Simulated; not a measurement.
# What PBE and PBE0 cost for Zn4H14S4

Zn4H14S4 has 22 atoms, and is taken here as neutral and with spin multiplicity 1. A run at the PBE0-D4/def2-TZVP level (424 basis functions) needed 2.0 s, on one NVIDIA H100 GPU and 2 threads of an AMD EPYC 7R13 (Zen 3), building on an earlier run. Every run below took under ten seconds.

Neighbour distances: Zn–S 2.49 to 2.50 Å, Zn–H 1.57 to 1.60 Å, S–H 1.36 to 1.37 Å. No bond of normal length joins Zn3H7S and ZnH7S3, which come within 2.49 Å. Single points, run with an electronic-structure code. Settings: def2-TZVP (424 functions); no search from other starts; density fitting; started from an earlier run. Hardware for each run: one NVIDIA H100 GPU and 2 threads of an AMD EPYC 7R13 (Zen 3).

| Method | Energy (hartree) | HOMO–LUMO gap (eV) | Dipole (D) | Wall time | Notes |
| --- | --- | --- | --- | --- | --- |
| PBE-D4 | −8717.01001 | 4.25 | 6.55 | 2.5 s | also forces |
| r²SCAN-D4 | −8718.61126 | 4.77 | 6.84 | 3.0 s | also forces |
| PBE0-D4 | −8717.22085 | 6.15 | – | 2.0 s |  |

No ratio to PBE-D4 is drawn for r²SCAN-D4 or PBE0-D4, because of different settings or a start from an earlier run.

The PBE0-D4 run was launched with `dft run in.yaml --threads 2 --pin off --events-out ev --progress --plain --max-ram 20480MiB --backend cuda --devices 0, --max-vram 18GiB`.

Each time is the wall time of a single run on a host shared with other jobs, which makes it rough. Other jobs may have used the GPU too. The program was a development build of December 2026, and later builds may differ in speed. The results hold for the settings shown, and need not be converged.
